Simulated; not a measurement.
# What PBE and CCSD(T) cost for C4Co

C4Co has 5 atoms, and is taken here as neutral and with spin multiplicity 4, which need not be its ground state. A run at the CCSD(T)/def2-TZVPP level (188 basis functions) finished in 9.7 min, on 4 threads of an Arm Neoverse N1, building on an earlier run. Every run below took under ten minutes.

Neighbour distances: Co–C 1.95 to 2.03 Å, C–C 1.29 to 1.40 Å. Single points, run with an electronic-structure code. Settings: unrestricted; no search from other starts; started from an earlier run. Each one ran with 4 threads of an Arm Neoverse N1.

| Method | Basis | Energy (hartree) | Correlation energy (hartree) | Wall time | Notes |
| --- | --- | --- | --- | --- | --- |
| PBE-D4 | def2-TZVP (169 functions) | −1534.60163 | – | 16 s |  |
| r²SCAN-D4 | def2-TZVP (169 functions) | −1534.91286 | – | 27 s |  |
| HF | def2-TZVP (169 functions) | −1532.65650 | – | 13 s |  |
| PBE0-D4 | def2-TZVP (169 functions) | −1534.58060 | – | 18 s |  |
| r²SCANh-D4 | def2-TZVP (169 functions) | −1534.87582 | – | 33 s |  |
| ωB97M-V | def2-TZVP (169 functions) | −1534.87545 | – | 67 s |  |
| MP2 | def2-TZVP (169 functions) | −1533.67749 | −1.02097 | 13 s | 9 frozen orbitals |
| CCSD(T) | def2-TZVPP (188 functions) | −1533.90877 | −1.24827 | 9.7 min | 9 frozen orbitals |

No ratio to PBE-D4/def2-TZVP is drawn for the higher levels, because of different settings or a start from an earlier run. ⟨S²⟩ of the unrestricted determinant reaches 4.72, against 3.75 for a pure spin state. The T1 diagnostic reaches 0.078, so coupled cluster is less dependable here than usual.

The CCSD(T)/def2-TZVPP run was launched with `dft run in.yaml --threads 4 --pin off --events-out ev --progress --plain --max-ram 8704MiB`.

Times are wall-clock times, each measured once on a shared host, where other jobs can slow it. The times of the program are those of a development build of December 2026. Results belong to these settings; their convergence is not shown here.
